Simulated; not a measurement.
How long does HSE06 take for Al32P31H?

The system is a supercell of composition Al32P31H. A run at the HSE06 level (64 atoms, 1×1×1 shifted k mesh) finished in 2.5 min, on 7 threads of an Arm Neoverse V2. Every run below took under five minutes.

Cell: 64 atoms, edges of 10.940 Å, angles of 90°, 20.46 Å³ per atom. Single point with forces, populations and analysis of states, computed with an electronic-structure code. Settings: plane waves to 420 eV with PAW; a 1×1×1 shifted k mesh; no spin polarisation; symmetry off. HSE06 took 2.5 min on 7 threads of an Arm Neoverse V2. Result: gap 2.29 eV, largest force 0.119 eV/Å.

Starting cell: 64 atoms, edges of 10.940 Å, angles of 90°, 20.46 Å³ per atom. Its atoms' positions may differ from those above. Relaxation of the atoms, computed with an electronic-structure code. Further output: populations. Settings: plane waves to 420 eV with PAW; a 1×1×1 shifted k mesh; no spin polarisation; symmetry off. PBEsol took 1.8 min on 7 threads of an Arm Neoverse V2. Result: gap 1.66 eV.

The HSE06 run was launched with:
    dft run in.yaml --threads 7 --pin off --max-ram 13300MiB --runs-dir r --events-out ev --progress --plain

Times are wall-clock times, each measured once on a shared host, where other jobs can slow it. The times of the program are those of a development build of December 2026. Gaps lie between the cell's highest filled and lowest empty level on the k mesh. Results belong to these settings; their convergence is not shown here.
